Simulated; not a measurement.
# The cost of calculations on C4H9BSi

C4H9BSi (SMILES BC=CC=C[SiH3]) has 15 atoms, and is taken here as neutral and with spin multiplicity 1. A run at the CCSD(T)/def2-SVP level (133 basis functions) took 21 s, on 2 threads of an Intel Xeon at 2.7 GHz.

Neighbour distances include: Si–C 1.88 Å, C–C 1.35 to 1.45 Å, B–C 1.54 Å, Si–H 1.49 Å. Single points, run with an electronic-structure code. Each run used 2 threads of an Intel Xeon at 2.7 GHz.
- MP2 (def2-TZVPP, 323 functions; 10 frozen orbitals): 15 s; energy −471.21991 hartree, correlation energy −0.86467 hartree
- CCSD(T) (def2-SVP, 133 functions; 10 frozen orbitals): 21 s; energy −470.86815 hartree, correlation energy −0.81299 hartree

No cost ratio is given, since the runs differ in settings.

Another geometry was used too. Neighbour distances include: Si–C 1.88 Å, C–C 1.34 to 1.44 Å, B–C 1.53 Å, Si–H 1.46 to 1.47 Å. Single point, run with an electronic-structure code. Settings: def2-SVP (133 functions); no search from other starts. r²SCAN-D4 took 2.0 s on 2 threads of an Intel Xeon at 2.7 GHz. Result: energy −471.74558 hartree, HOMO–LUMO gap 3.40 eV.

The CCSD(T)/def2-SVP run was launched with `dft run input.yaml --threads 2 --pin off --max-ram 5220MiB --events-out events.jsonl --progress --plain --runs-dir runs`.

Times are wall-clock times, each measured once on a shared host, where other jobs can slow it. The times of the program are those of a development build of December 2026. Unless noted, its times include a search for a lower state from other starts. Results belong to these settings; their convergence is not shown here.
